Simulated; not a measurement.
Timings for C2H6AlGeN: LDA, CCSD(T) and more

C2H6AlGeN (SMILES [CH3][GeH2][AlH][C]#N) has 11 atoms, and is taken here as neutral and with spin multiplicity 1. A run at the CCSD(T)/def2-TZVPP level (267 basis functions) took 2.1 min, on 4 threads of an Intel Xeon Platinum 8375C (Ice Lake).

Neighbour distances include: Al–Ge 2.47 Å, Ge–C 1.96 Å, Al–C 1.95 Å, C–N 1.15 Å. Single points, run with an electronic-structure code. Hardware for each run: 4 threads of an Intel Xeon Platinum 8375C (Ice Lake).

Method     Basis                       Energy (hartree)  Correlation energy (hartree)  HOMO–LUMO gap (eV)  Dipole (D)  Wall time  Notes
LDA        def2-TZVPP (267 functions)  −2448.63959       –                             3.31                –           1.2 s
BLYP-D4    def2-TZVPP (267 functions)  −2454.08815       –                             3.43                –           1.8 s
B97M-V     def2-TZVPP (267 functions)  −2453.61416       –                             3.84                –           6.5 s
r²SCAN-D4  def2-TZVPP (267 functions)  −2453.94713       –                             3.89                3.19        3.8 s      also forces
HSE06-D4   def2-TZVPP (267 functions)  −2453.51307       –                             4.52                –           3.0 s
LC-ωPBE    def2-TZVPP (267 functions)  −2453.60922       –                             9.87                –           2.5 s
PBE0-D4    def2-TZVPP (267 functions)  −2453.52674       –                             5.28                –           2.8 s
B2PLYP     def2-TZVPP (267 functions)  −2453.46751       –                             –                   –           5.5 s      17 frozen orbitals
MP2        def2-QZVPP (510 functions)  −2452.23779       −1.14912                      –                   –           22 s       17 frozen orbitals
RPA@PBE    def2-TZVPP (267 functions)  −2452.35650       −1.39078                      –                   –           5.5 s      17 frozen orbitals
CCSD(T)    def2-TZVPP (267 functions)  −2451.95492       −0.92047                      –                   –           2.1 min    17 frozen orbitals

With matching settings and hardware, B2PLYP/def2-TZVPP took about 4.4 times as long as LDA/def2-TZVPP, RPA@PBE/def2-TZVPP about 4.4 times and CCSD(T)/def2-TZVPP about 98 times. No ratio to LDA/def2-TZVPP is drawn for r²SCAN-D4/def2-TZVPP or MP2/def2-QZVPP, since the runs differ in settings.

The CCSD(T)/def2-TZVPP run was launched with:
    dft run in.yaml --threads 4 --pin off --events-out ev --progress --plain --max-ram 10444MiB

Times are wall-clock times, each measured once on a shared host, where other jobs can slow it. The program was a development build of December 2026, and later builds may differ in speed. Unless noted, its times include a search for a lower state from other starts. The results hold for the settings shown, and need not be converged.
